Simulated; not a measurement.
# The cost of calculations on Ga11HO18

The system is a supercell of composition Ga11HO18. A run at the PBE0 level (30 atoms, 1×1×1 shifted k mesh) took 59 s, on one NVIDIA H100 GPU and 2 threads of an AMD EPYC 7R13 (Zen 3), building on an earlier run.

Cell: 30 atoms, edges of 9.250, 5.877 and 6.416 Å, angles of 103.3°, 103.9° and 90°, 10.96 Å³ per atom. Single points with forces, computed with an electronic-structure code. Settings: plane waves to 420 eV with PAW (an earlier set); a 1×1×1 shifted k mesh; spin-polarised; total moment held; started from an earlier run. Hardware for each run: one NVIDIA H100 GPU and 2 threads of an AMD EPYC 7R13 (Zen 3).
- PBE (also populations, field gradients and analysis of states): 23 s; gap 0.24 eV, largest force 0.037 eV/Å, net moment 2.00 μB
- PBE0: 59 s; gap 2.73 eV, largest force 1.295 eV/Å, net moment 2.00 μB

No ratio is drawn from the two times, since the runs differ in settings. From PBE to PBE0 the gap goes from 0.24 to 2.73 eV. At one k point in this cell, the results of PBE0 may be off.

Each time is the wall time of a single run on a host shared with other jobs, which makes it rough. Other jobs may have used the GPU too. The program was a development build of December 2026, and later builds may differ in speed. With spin, its times can include a search for a lower state. Gaps lie between the cell's highest filled and lowest empty level on the k mesh. The 1×1×1 mesh is coarse, and a denser one would cost more. Results belong to these settings; their convergence is not shown here.
